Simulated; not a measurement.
# The cost of calculations on K7YTa8O24

The system is a supercell of composition K7YTa8O24. A run at the HSE06 level (40 atoms, 1×1×1 shifted k mesh) finished in 91 s, on 7 threads of an Arm Neoverse V2.

Cell: 40 atoms, edges of 7.971 Å, angles of 90°, 12.66 Å³ per atom. Single points with forces, populations and analysis of states, computed with an electronic-structure code. Settings: a 1×1×1 shifted k mesh; no spin polarisation; symmetry off. Hardware for each run: 7 threads of an Arm Neoverse V2.
- r²SCAN (plane waves to 500 eV with PAW): 16 s; gap 0.18 eV, largest force 0.270 eV/Å
- HSE06 (plane waves to 420 eV with PAW): 91 s; gap 0.55 eV, largest force 0.209 eV/Å

No ratio is drawn from the two times, since the runs differ in settings. At one k point in this cell, the results of HSE06 may be off.

The HSE06 run was launched with `dft run in.yaml --threads 7 --pin off --max-ram 13300MiB --runs-dir r --events-out ev --progress --plain`.

Times are wall-clock times, each measured once on a shared host, where other jobs can slow it. The times of the program are those of a development build of December 2026. Gaps lie between the cell's highest filled and lowest empty level on the k mesh. The 1×1×1 mesh is coarse, and a denser one would cost more. The results hold for the settings shown, and need not be converged.
